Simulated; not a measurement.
# SnSiNH4Br at 2 levels of theory: results, times and hardware

SnSiNH4Br (SMILES Br[SiH2][NH][SnH]) has 8 atoms, and is taken here as neutral and with spin multiplicity 1. A run at the r²SCAN-D4/def2-SVP level (110 basis functions) finished in 3.3 s, on 2 threads of an Arm Neoverse V1.

Neighbour distances include: Sn–N 2.12 Å, Si–Br 2.24 Å, Si–N 1.71 Å, Sn–H 1.86 Å. Single points, computed with an electronic-structure code. Hardware for each run: 2 threads of an Arm Neoverse V1.
- r²SCAN-D4 (def2-SVP, 110 functions; no search from other starts; core potential): 3.3 s; energy −3134.73126 hartree
- HF (STO-3G, 63 functions): 1.1 s; energy −8849.66272 hartree

No ratio is drawn from the two times, since the runs differ in settings.

The r²SCAN-D4/def2-SVP run was launched with `dft run input.yaml --threads 2 --pin off --max-ram 4350MiB --events-out events.jsonl --progress --plain --runs-dir runs`.

Each time is the wall time of a single run on a host shared with other jobs, which makes it rough. The program was a development build of December 2026, and later builds may differ in speed. Unless noted, its times include a search for a lower state from other starts. The results hold for the settings shown, and need not be converged.
